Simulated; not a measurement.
# How long does r²SCAN take for YbS?

The system is a crystal of composition YbS. A run at the r²SCAN level (4 atoms, 10×10×6 k mesh) took 17 s, on 2 threads of an Arm Neoverse V2. Every run below took under a minute.

Cell: 4 atoms, space group P6_3/mmc, edges of 3.864, 3.864 and 6.858 Å, angles of 90°, 90° and 120°, 22.17 Å³ per atom. Single points with forces, stress and populations, run with an electronic-structure code. Settings: a 10×10×6 k mesh; no spin polarisation. Each run used 2 threads of an Arm Neoverse V2.

| Method | Basis | Gap (eV) | Pressure (GPa) | Wall time | Notes |
| --- | --- | --- | --- | --- | --- |
| LDA | PAW, 420 eV | none | −6.2 | 5.7 s |  |
| PBEsol | PAW, 420 eV | none | −3.7 | 6.3 s |  |
| r²SCAN | PAW, 500 eV | none | −0.8 | 17 s | also fields on a grid |

No ratio to LDA is drawn for r²SCAN, since the runs differ in settings.

The r²SCAN run was launched with `dft run input.yaml --threads 2 --pin off --max-ram 2662MiB --backend cpu --events-out ev --progress --plain --runs-dir out`.

Times are wall-clock times, each measured once on a host shared with other jobs, which makes it rough. The times of the program are those of a development build of December 2026. Results belong to these settings; their convergence is not shown here.
